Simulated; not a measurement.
# B2N at 10 levels of theory: results, times and hardware

B2N has 3 atoms, and is taken here with a charge of +1 and with spin multiplicity 1. A run at the CCSDT(Q)/cc-pVTZ level (90 basis functions) needed 30 s, on one NVIDIA H100 GPU and 2 threads of an AMD EPYC 7R13 (Zen 3). Every run below took under a minute.

Neighbour distances: B–N 1.31 Å. Single points, computed with an electronic-structure code. Settings: cc-pVTZ (90 functions); unrestricted.

| Method | Energy (hartree) | Correlation energy (hartree) | Wall time | Hardware | Notes |
| --- | --- | --- | --- | --- | --- |
| PBE | −103.87423 | – | 3.2 s | 1 thread, AMD EPYC 7R13 (Zen 3) |  |
| r²SCAN | −103.96461 | – | 7.5 s | 1 thread, AMD EPYC 7R13 (Zen 3) | also forces |
| HF | −103.47155 | – | 1.1 s | 1 thread, AMD EPYC 7R13 (Zen 3) |  |
| B3LYP | −104.02570 | – | 2.4 s | 1 thread, AMD EPYC 7R13 (Zen 3) |  |
| ωB97M-V | −103.98297 | – | 7.5 s | 1 thread, AMD EPYC 7R13 (Zen 3) | also forces |
| ωB97X-V | −103.97933 | – | 9.5 s | 1 thread, AMD EPYC 7R13 (Zen 3) |  |
| B2PLYP | −103.93447 | – | 3.7 s | 1 thread, AMD EPYC 7R13 (Zen 3) | 3 frozen orbitals |
| RPA@PBE | −103.93069 | −0.48544 | 4.2 s | 1 thread, AMD EPYC 7R13 (Zen 3) | 3 frozen orbitals |
| CCSD(T) | −103.77437 | −0.30282 | 9.0 s | 1 × NVIDIA H100 + 2 threads, AMD EPYC 7R13 (Zen 3) | 3 frozen orbitals; also forces |
| CCSDT(Q) | −103.77706 | −0.30550 | 30 s | 1 × NVIDIA H100 + 2 threads, AMD EPYC 7R13 (Zen 3) | 3 frozen orbitals |

No ratio to PBE is drawn for the higher levels, because of different hardware or settings or searches for a lower state. ⟨S²⟩ of the unrestricted determinant reaches 1.04, against 0.00 for a pure spin state. CCSDT(Q) lies 2.69 millihartree below CCSD(T).

The CCSDT(Q) run was launched with `dft run in.yaml --threads 2 --pin off --events-out ev --progress --plain --max-ram 16896MiB --backend cuda --devices 0, --max-vram 18GiB`.

Each time is the wall time of a single run on a host shared with other jobs, which makes it rough. Other jobs may have used the GPU too. The times of the program are those of a development build of December 2026. Unless noted, its times include a search for a lower state from other starts. The results hold for the settings shown, and need not be converged.
